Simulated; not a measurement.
# AlN3H7F: results and run times by method

AlN3H7F has 12 atoms, and is taken here as neutral and with spin multiplicity 1. A geometry optimisation at the B3LYP-D4/def2-SVP level (109 basis functions) needed 39 s, on 2 threads of an AMD EPYC 9R14 (Zen 4). Every run below took under a minute.

Neighbour distances at the start: Al–F 1.74 Å, Al–N 1.76 to 1.77 Å, N–H 1.01 to 1.02 Å. No bond of normal length joins AlN2H4F and NH3, which come within 2.18 Å. Geometry optimisation, run with an electronic-structure code. Settings: def2-SVP (109 functions). B3LYP-D4 took 39 s on 2 threads of an AMD EPYC 9R14 (Zen 4). Result: energy −510.68137 hartree, dipole 4.08 D.

Neighbour distances at the start: Al–F 1.69 Å, Al–N 1.78 Å, N–H 1.02 to 1.04 Å. No bond of normal length joins AlN2H4F and NH3, which come within 2.12 Å. Geometry optimisation, computed with an electronic-structure code. Settings: def2-SVP (109 functions). PBE-D4 took 35 s on 2 threads of an Arm Neoverse V1. Result: energy −510.20831 hartree, dipole 3.84 D.

The B3LYP-D4 run was launched with `dft run input.yaml --threads 2 --pin off --max-ram 3072MiB --backend cpu --events-out ev --progress --plain --runs-dir out`.

Times are wall-clock times, each measured once on a host shared with other jobs, which makes it rough. The program was a development build of December 2026, and later builds may differ in speed. Unless noted, its times include a search for a lower state from other starts. Results belong to these settings; their convergence is not shown here.
